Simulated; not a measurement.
# Timings for CH4Cl3F3Si2: PBE, CCSD(T) and more

CH4Cl3F3Si2 has 13 atoms, and is taken here as neutral and with spin multiplicity 1. A run at the CCSD(T)/def2-TZVPP level (390 basis functions) finished in 26 s, on one NVIDIA H100 GPU and 2 threads of an AMD EPYC 7R13 (Zen 3). Every run below took under a minute.

Neighbour distances include: Si–Cl 2.04 to 2.05 Å, Si–F 1.57 to 1.58 Å, Si–C 1.84 Å, Si–H 1.46 Å. No bond of normal length joins CH3Cl3Si and SiHF3, which come within 2.57 Å. Single points, computed with an electronic-structure code.

| Method | Basis | Energy (hartree) | Correlation energy (hartree) | HOMO–LUMO gap (eV) | Wall time | Hardware | Notes |
| --- | --- | --- | --- | --- | --- | --- | --- |
| BLYP-D4 | def2-TZVPP (390 functions) | −2300.19870 | – | – | 4.5 s | 1 × NVIDIA H100 + 2 threads, AMD EPYC 7R13 (Zen 3) |  |
| PBE-D4 | def2-TZVPP (390 functions) | −2299.03880 | – | – | 8.1 s | 1 × NVIDIA H100 + 2 threads, AMD EPYC 7R13 (Zen 3) |  |
| B97M-V | def2-TZVPP (390 functions) | −2299.62801 | – | – | 14 s | 1 × NVIDIA H100 + 2 threads, AMD EPYC 7R13 (Zen 3) |  |
| r²SCAN-D4 | def2-TZVPP (390 functions) | −2299.95610 | – | – | 7.0 s | 1 × NVIDIA H100 + 2 threads, AMD EPYC 7R13 (Zen 3) |  |
| HF | STO-3G (69 functions) | −2269.04065 | – | – | 0.91 s | 2 threads, AMD EPYC 7R13 (Zen 3) |  |
| B3LYP-D4 | def2-TZVPP (390 functions) | −2300.34117 | – | – | 15 s | 1 × NVIDIA H100 + 2 threads, AMD EPYC 7R13 (Zen 3) |  |
| PBE0-D4 | def2-TZVPP (390 functions) | −2299.21490 | – | 9.46 | 17 s | 1 × NVIDIA H100 + 2 threads, AMD EPYC 7R13 (Zen 3) |  |
| ωB97M-V | def2-TZVPP (390 functions) | −2300.04585 | – | – | 12 s | 1 × NVIDIA H100 + 2 threads, AMD EPYC 7R13 (Zen 3) |  |
| B2PLYP | def2-TZVPP (390 functions) | −2299.41755 | – | – | 10 s | 1 × NVIDIA H100 + 2 threads, AMD EPYC 7R13 (Zen 3) | 29 frozen orbitals |
| MP2 | def2-QZVPP (698 functions) | −2297.45924 | −1.89112 | – | 9.6 s | 1 × NVIDIA H100 + 2 threads, AMD EPYC 7R13 (Zen 3) | 29 frozen orbitals |
| RPA@PBE | def2-TZVPP (390 functions) | −2298.10601 | −2.72587 | – | 9.0 s | 1 × NVIDIA H100 + 2 threads, AMD EPYC 7R13 (Zen 3) | 29 frozen orbitals |
| CCSD(T) | def2-TZVPP (390 functions) | −2297.35299 | −1.85826 | – | 26 s | 1 × NVIDIA H100 + 2 threads, AMD EPYC 7R13 (Zen 3) | 29 frozen orbitals |

No ratio to PBE-D4/def2-TZVPP is drawn for the higher levels, because of different settings or a GPU on a shared host. A busy host probably lengthened several of these runs.

The CCSD(T)/def2-TZVPP run was launched with `dft run in.yaml --threads 2 --pin off --events-out ev --progress --plain --max-ram 32768MiB --backend cuda --devices 0, --max-vram 18GiB`.

Each time is the wall time of a single run on a host shared with other jobs, which makes it rough. Other jobs may have used the GPU too. The program was a development build of December 2026, and later builds may differ in speed. Unless noted, its times include a search for a lower state from other starts. Results belong to these settings; their convergence is not shown here.
